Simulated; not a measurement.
CHBrGe at 3 levels of theory: results, times and hardware

CHBrGe (SMILES [CH]#[Ge][Br]) has 4 atoms, and is taken here as neutral and with spin multiplicity 1. A run at the CCSD(T)/def2-TZVPP level (141 basis functions) took 75 s, on 1 thread of an Arm Neoverse V1. Every run below took under five minutes.

Neighbour distances: Ge–Br 2.29 Å, Ge–C 1.74 Å, C–H 1.10 Å. Single points, computed with an electronic-structure code. Each run used 1 thread of an Arm Neoverse V1.

Method   Basis                       Energy (hartree)  Correlation energy (hartree)  HOMO–LUMO gap (eV)  Dipole (D)  Wall time  Notes
PBE0     def2-TZVPD (157 functions)  −4689.16845       –                             3.01                0.85        9.6 s      also forces
CCSD(T)  def2-TZVPP (141 functions)  −4686.85265       −0.71958                      –                   –           75 s       19 frozen orbitals

No cost ratio is given, since the runs differ in settings.

Another geometry was used too. Neighbour distances: Ge–Br 2.31 Å, Ge–C 1.78 Å, C–H 1.08 Å. Single point, computed with an electronic-structure code. Settings: def2-SVP (83 functions); no search from other starts. r²SCAN-D4 took 2.0 s on 1 thread of an Arm Neoverse V1. Result: energy −4689.12259 hartree.

The CCSD(T)/def2-TZVPP run was launched with:
    dft run input.yaml --threads 1 --pin off --max-ram 2610MiB --events-out events.jsonl --progress --plain --runs-dir runs

Each time is the wall time of a single run on a shared host, where other jobs can slow it. The times of the program are those of a development build of December 2026. Unless noted, its times include a search for a lower state from other starts. The results hold for the settings shown, and need not be converged.
